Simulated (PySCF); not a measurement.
# How long does PBE0 take for C6H8N3?

C6H8N3 (SMILES Cn1c(C#N)cc[n+]1C) has 17 atoms, and is taken here with a charge of +1 and with spin multiplicity 1. An NMR calculation at the PBE0/pcSseg-1 level (193 basis functions) finished in 35 s in PySCF, on 1 thread of an Arm Neoverse V1. Every run below took under five minutes.

Neighbour distances: N–N 1.34 Å, C–N 1.14 to 1.43 Å, C–C 1.38 to 1.41 Å, C–H 1.07 to 1.09 Å. NMR calculations with field gradients, run with PySCF 2.14.0 (with in-house routines). Settings: density fitting. Each run used 1 thread of an Arm Neoverse V1.

| Method | Basis | Mean C shielding (ppm) | Mean H shielding (ppm) | HOMO–LUMO gap (eV) | Wall time | Notes |
| --- | --- | --- | --- | --- | --- | --- |
| OLYP | ANO-RCC-VDZP (166 functions) | 97.8 | 26.68 | 4.39 | 2.3 min | also a triplet excitation |
| PBE0 | pcSseg-1 (193 functions) | 89.6 | 26.50 | 6.34 | 35 s | also fields on a grid |

No cost ratio is given, since the runs differ in settings.

Times are wall-clock times, each measured once on a shared host, where other jobs can slow it. The results hold for the settings shown, and need not be converged.
